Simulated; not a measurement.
# CH2ClFOZn at 11 levels of theory: results, times and hardware

CH2ClFOZn (SMILES O[C](F)(Cl)[ZnH]) has 7 atoms, and is taken here as neutral and with spin multiplicity 1. A run at the CCSD(T)/def2-TZVPP level (227 basis functions) finished in 2.7 min, on 4 threads of an Arm Neoverse V1.

Neighbour distances include: Zn–C 1.98 Å, C–Cl 1.86 Å, C–F 1.37 Å, C–O 1.35 Å. Single points, computed with an electronic-structure code. Each one ran with 4 threads of an Arm Neoverse V1.

| Method | Basis | Energy (hartree) | Correlation energy (hartree) | HOMO–LUMO gap (eV) | Dipole (D) | Wall time | Notes |
| --- | --- | --- | --- | --- | --- | --- | --- |
| BLYP-D4 | def2-TZVPP (227 functions) | −2454.12456 | – | 4.95 | – | 2.0 s |  |
| revPBE-D4 | def2-TZVPP (227 functions) | −2453.80686 | – | 5.05 | – | 2.0 s |  |
| B97M-V | def2-TZVPP (227 functions) | −2453.52461 | – | 5.41 | – | 8.5 s |  |
| r²SCAN-D4 | def2-TZVPP (227 functions) | −2453.91939 | – | 5.61 | 1.14 | 5.5 s | also forces |
| HSE06-D4 | def2-TZVPP (227 functions) | −2453.42492 | – | 6.26 | – | 3.5 s |  |
| PBE0-D4 | def2-TZVPP (227 functions) | −2453.44367 | – | 7.02 | – | 3.2 s |  |
| r²SCAN0-D4 | def2-TZVPP (227 functions) | −2453.84317 | – | 7.41 | – | 6.0 s |  |
| PBE-QIDH | def2-TZVPP (227 functions) | −2453.07661 | – | – | – | 5.5 s | 17 frozen orbitals |
| MP2 | def2-QZVPP (401 functions) | −2452.23405 | −1.46406 | – | – | 17 s | 17 frozen orbitals |
| RPA@PBE | def2-TZVPP (227 functions) | −2452.56301 | −1.94897 | – | – | 5.0 s | 17 frozen orbitals |
| CCSD(T) | def2-TZVPP (227 functions) | −2452.08366 | −1.37695 | – | – | 2.7 min | 17 frozen orbitals |

With matching settings and hardware, PBE-QIDH/def2-TZVPP took about 2.7 times as long as BLYP-D4/def2-TZVPP, RPA@PBE/def2-TZVPP about 2.4 times and CCSD(T)/def2-TZVPP about 78 times. No ratio to BLYP-D4/def2-TZVPP is drawn for r²SCAN-D4/def2-TZVPP or MP2/def2-QZVPP, since the runs differ in settings.

The CCSD(T)/def2-TZVPP run was launched with `dft run in.yaml --threads 4 --pin off --events-out ev --progress --plain --max-ram 10444MiB`.

Times are wall-clock times, each measured once on a host shared with other jobs, which makes it rough. The times of the program are those of a development build of December 2026. Unless noted, its times include a search for a lower state from other starts. Results belong to these settings; their convergence is not shown here.
